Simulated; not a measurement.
# Timings for BNH4SClF: PBE and PBE0

BNH4SClF has 9 atoms, and is taken here as neutral and with spin multiplicity 1. A geometry optimisation at the PBE0/def2-SVP level (98 basis functions) needed 33 s, on 2 threads of an Arm Neoverse V2. Every run below took under a minute.

Neighbour distances at the start include: B–Cl 1.77 Å, B–S 1.87 Å, B–N 1.39 Å, S–H 1.35 Å. No bond of normal length joins BNH3SCl and HF, which come within 2.53 Å. Geometry optimisation, computed with an electronic-structure code. Settings: def2-SVP (98 functions). PBE0 took 33 s on 2 threads of an Arm Neoverse V2. Result: energy −1039.47908 hartree, dipole 2.53 D.

Neighbour distances at the start include: B–Cl 1.78 Å, B–S 1.88 Å, B–N 1.40 Å, S–H 1.36 Å. No bond of normal length joins BNH3SCl and HF, which come within 2.51 Å. Geometry optimisation, run with an electronic-structure code. Settings: def2-SVP (98 functions). PBE took 16 s on 2 threads of an Intel Xeon 6975P-C (Granite Rapids). Result: energy −1039.39317 hartree, dipole 2.49 D.

The PBE0 run was launched with `dft run input.yaml --threads 2 --pin off --max-ram 3072MiB --backend cpu --events-out ev --progress --plain --runs-dir out`.

Times are wall-clock times, each measured once on a host shared with other jobs, which makes it rough. The program was a development build of December 2026, and later builds may differ in speed. Unless noted, its times include a search for a lower state from other starts. Results belong to these settings; their convergence is not shown here.
